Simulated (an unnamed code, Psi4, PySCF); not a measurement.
# How long does CCSD(T) take for RbF?

RbF (SMILES [F][Rb]) has 2 atoms, and is taken here as neutral and with spin multiplicity 1. A run at the CCSD(T)/def2-TZVP level (64 basis functions) needed 2.0 s in the unnamed code, on 1 thread of an Arm Neoverse V2.

Neighbour distances: Rb–F 2.34 Å. Single points, computed with the unnamed code.

| Method | Basis | Energy (hartree) | Correlation energy (hartree) | HOMO–LUMO gap (eV) | Wall time | Hardware | Notes |
| --- | --- | --- | --- | --- | --- | --- | --- |
| BLYP | def2-TZVP (64 functions) | −123.99189 | – | 2.64 | 3.3 s | 1 thread, Arm Neoverse V2 | core potential |
| SVWN5 | def2-TZVP (64 functions) | −123.30072 | – | 3.03 | 1.7 s | 1 thread, Arm Neoverse V2 | core potential |
| r²SCAN | def2-TZVP (64 functions) | −123.99930 | – | 3.57 | 6.0 s | 1 thread, Arm Neoverse V2 | core potential |
| HF | def2-TZVP (64 functions) | −123.31925 | – | 10.76 | 0.52 s | 1 thread, Arm Neoverse V2 | core potential |
| B3LYP | def2-TZVP (64 functions) | −124.04164 | – | 4.42 | 2.8 s | 1 thread, Arm Neoverse V2 | core potential |
| HSE06 | def2-TZVP (64 functions) | −123.92149 | – | 4.24 | 2.8 s | 1 thread, Arm Neoverse V2 | core potential |
| ωB97M-V | def2-TZVP (64 functions) | −123.94440 | – | 7.92 | 33 s | 1 thread, Arm Neoverse V2 | core potential |
| PBE-QIDH | def2-TZVP (64 functions) | −123.84895 | – | – | 3.6 s | 1 thread, Arm Neoverse V2 | 1 frozen orbital; core potential |
| MP2 | def2-TZVP (64 functions) | −123.65923 | −0.33999 | – | 0.56 s | 1 thread, Arm Neoverse V2 | 1 frozen orbital; core potential |
| RPA@PBE | def2-TZVP (64 functions) | −123.80581 | −0.50710 | – | 4.2 s | 1 thread, Arm Neoverse V2 | 1 frozen orbital; core potential |
| CCSD(T) | def2-TZVP (64 functions) | −123.67074 | −0.35149 | – | 2.0 s | 1 thread, Arm Neoverse V2 | 1 frozen orbital; core potential |
| CCSDT | STO-3G (27 functions) | −3005.66445 | −0.05558 | – | 0.51 s | 1 thread, Arm Neoverse V1 | 15 frozen orbitals |
| CCSDT(Q) | STO-3G (27 functions) | −3005.66487 | −0.05600 | – | 0.79 s | 1 thread, Arm Neoverse V1 | 15 frozen orbitals |
| CCSDTQ | STO-3G (27 functions) | −3005.66460 | −0.05573 | – | 11 s | 1 thread, Arm Neoverse V1 | 15 frozen orbitals |
| full CI | STO-3G (27 functions) | −3005.66460 | – | – | 0.97 s | 1 thread, Arm Neoverse V1 | 15 frozen orbitals |

With matching settings and hardware, r²SCAN/def2-TZVP took about 1.8 times as long as BLYP/def2-TZVP, ωB97M-V/def2-TZVP about 10 times and RPA@PBE/def2-TZVP about 1.3 times. No ratio to BLYP/def2-TZVP is drawn for some of the others, because of different hardware or settings, a very short run or possibly different loads on the hosts. MP2/def2-TZVP gives 97 % of the correlation energy of CCSD(T)/def2-TZVP.

Another geometry was used too. Neighbour distances: Rb–F 2.20 Å. Single points, computed with PySCF 2.14.0.

| Method | Basis | Energy (hartree) | Correlation energy (hartree) | HOMO–LUMO gap (eV) | Dipole (D) | Hardware | Notes |
| --- | --- | --- | --- | --- | --- | --- | --- |
| PBE | STO-3G (27 functions) | −3006.83494 | – | – | 4.34 | 1 thread, Intel Xeon 6975P-C (Granite Rapids) |  |
| r²SCAN | STO-3G (27 functions) | −3007.44128 | – | – | 4.93 | 1 thread, Intel Xeon 6975P-C (Granite Rapids) |  |
| HF | STO-3G (27 functions) | −3005.59952 | – | 10.55 | 6.99 | 1 thread, Arm Neoverse V1 |  |
| PBE0 | STO-3G (27 functions) | −3007.07151 | – | 4.10 | 5.12 | 1 thread, Intel Xeon 6975P-C (Granite Rapids) |  |
| B2PLYP | STO-3G (27 functions) | −3006.94981 | – | – | – | 1 thread, Intel Xeon 6975P-C (Granite Rapids) | 15 frozen orbitals |
| MP2 | STO-3G (27 functions) | −3005.63739 | −0.03788 | – | – | 1 thread, Intel Xeon 6975P-C (Granite Rapids) | 15 frozen orbitals |
| CISD | STO-3G (27 functions) | −3005.64769 | −0.04817 | – | – | 1 thread, Intel Xeon 6975P-C (Granite Rapids) | 15 frozen orbitals |
| G₀W₀@B3LYP | ANO-RCC-MB (27 functions) | – | – | 3.40 | – | 1 thread, Arm Neoverse V1 | sfX2C |
| CCSD(T) | STO-3G (27 functions) | −3005.65247 | −0.05295 | – | – | 1 thread, Intel Xeon 6975P-C (Granite Rapids) | 15 frozen orbitals |
| CCSDT | STO-3G (27 functions) | −3005.65203 | −0.05251 | – | – | 1 thread, Intel Xeon 6975P-C (Granite Rapids) | 15 frozen orbitals |

The GW gap is that between quasiparticle levels. CCSDT/STO-3G lies 0.44 millihartree above CCSD(T)/STO-3G.

Neighbour distances: Rb–F 2.34 Å. Single points, run with Psi4 1.11. Settings: def2-TZVP (64 functions); core potential. Hardware for each run: 1 thread of an Intel Xeon at 2.5 GHz (Skylake/Cascade Lake).

| Method | Energy (hartree) | Correlation energy (hartree) | HOMO–LUMO gap (eV) | Dipole (D) | Notes |
| --- | --- | --- | --- | --- | --- |
| PBE | −123.93165 | – | 2.72 | 8.57 |  |
| r²SCAN | −123.99931 | – | 3.57 | 8.94 |  |
| HF | −123.31925 | – | 10.76 | 9.45 | also forces |
| ωB97M-V | −123.94443 | – | 7.92 | 9.08 |  |
| DSD-PBEP86 | −123.78310 | – | – | – | 1 frozen orbital; density fitting for correlation |
| MP2 | −123.65923 | −0.33999 | – | – | 1 frozen orbital |
| MP3 | −123.65735 | −0.33810 | – | – | 1 frozen orbital |
| CCSD(T) | −123.67074 | −0.35149 | – | – | 1 frozen orbital |

MP2 gives 97 % of the correlation energy of CCSD(T).

Neighbour distances at the start: Rb–F 2.33 Å. Geometry optimisations, run with the unnamed code. Settings: def2-TZVPP (71 functions); core potential. Each one ran with 2 threads of an AMD EPYC 7R43 (Zen 3).

| Method | Energy (hartree) | Dipole (D) | Wall time | Notes |
| --- | --- | --- | --- | --- |
| PBE-D4 | −123.93276 | 8.61 | 2.5 s |  |
| r²SCAN-D4 | −123.99995 | 8.95 | 3.7 s |  |
| B3LYP-D4 | −124.04308 | 8.96 | 3.3 s |  |
| B2PLYP | −123.90052 | – | 5.9 s | 1 frozen orbital |

No ratio to PBE-D4 is drawn for r²SCAN-D4, B3LYP-D4 or B2PLYP, because of possibly different numbers of steps.

The CCSD(T)/def2-TZVP (unnamed code) run was launched with `dft run input.yaml --threads 1 --pin off --max-ram 3480MiB --events-out events.jsonl --progress --plain --runs-dir runs`.

Times are wall-clock times, each measured once on a shared host, where other jobs can slow it. The times of the unnamed code are those of a development build of December 2026. Unless noted, its times include a search for a lower state from other starts. Results belong to these settings; their convergence is not shown here.
